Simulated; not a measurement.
The cost of calculations on GeSiNH2F3

GeSiNH2F3 (SMILES F[Si](F)(F)[NH+]=[GeH-]) has 8 atoms, and is taken here as neutral and with spin multiplicity 3, which need not be its ground state. A run at the PBE0/def2-SVPD level (167 basis functions) finished in 6.9 s, on 2 threads of an Intel Xeon 6975P-C (Granite Rapids). Every run below took under ten seconds.

Neighbour distances include: Ge–N 1.88 Å, Si–F 1.59 Å, Si–N 1.71 Å, Ge–H 1.62 Å. Single point, run with an electronic-structure code. Settings: def2-SVPD (167 functions); unrestricted. PBE0 took 6.9 s on 2 threads of an Intel Xeon 6975P-C (Granite Rapids). Result: energy −2720.78290 hartree.

Another geometry was used too. Neighbour distances include: Ge–N 1.86 Å, Si–F 1.58 Å, Si–N 1.70 Å, Ge–H 1.64 Å. Single point, run with an electronic-structure code. Settings: def2-SVP (116 functions); unrestricted; no search from other starts. r²SCAN-D4 took 2.4 s on 2 threads of an Intel Xeon 6975P-C (Granite Rapids). Result: energy −2721.29701 hartree.

The PBE0/def2-SVPD run was launched with:
    dft run input.yaml --threads 2 --pin off --max-ram 4350MiB --events-out events.jsonl --progress --plain --runs-dir runs

Times are wall-clock times, each measured once on a shared host, where other jobs can slow it. The program was a development build of December 2026, and later builds may differ in speed. Unless noted, its times include a search for a lower state from other starts. The results hold for the settings shown, and need not be converged.
